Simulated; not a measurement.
# What HF and r²SCAN cost for AlB2NH3

AlB2NH3 (SMILES [BH][AlH][N]=B) has 7 atoms, and is taken here as neutral and with spin multiplicity 2. A run at the r²SCAN-D4/def2-SVP level (75 basis functions) took 4.2 s, on 1 thread of an Arm Neoverse V1.

Neighbour distances include: Al–N 1.80 Å, Al–B 2.01 Å, B–N 1.27 Å, Al–H 1.56 Å. Single points, computed with an electronic-structure code. Settings: unrestricted. Each run used 1 thread of an Arm Neoverse V1.

| Method | Basis | Energy (hartree) | Wall time | Notes |
| --- | --- | --- | --- | --- |
| r²SCAN-D4 | def2-SVP (75 functions) | −348.36326 | 4.2 s | no search from other starts |
| HF | STO-3G (27 functions) | −343.18180 | 0.38 s |  |

No cost ratio is given, since the runs differ in settings.

The r²SCAN-D4/def2-SVP run was launched with `dft run input.yaml --threads 1 --pin off --max-ram 2610MiB --events-out events.jsonl --progress --plain --runs-dir runs`.

Times are wall-clock times, each measured once on a shared host, where other jobs can slow it. The program was a development build of December 2026, and later builds may differ in speed. Unless noted, its times include a search for a lower state from other starts. Results belong to these settings; their convergence is not shown here.
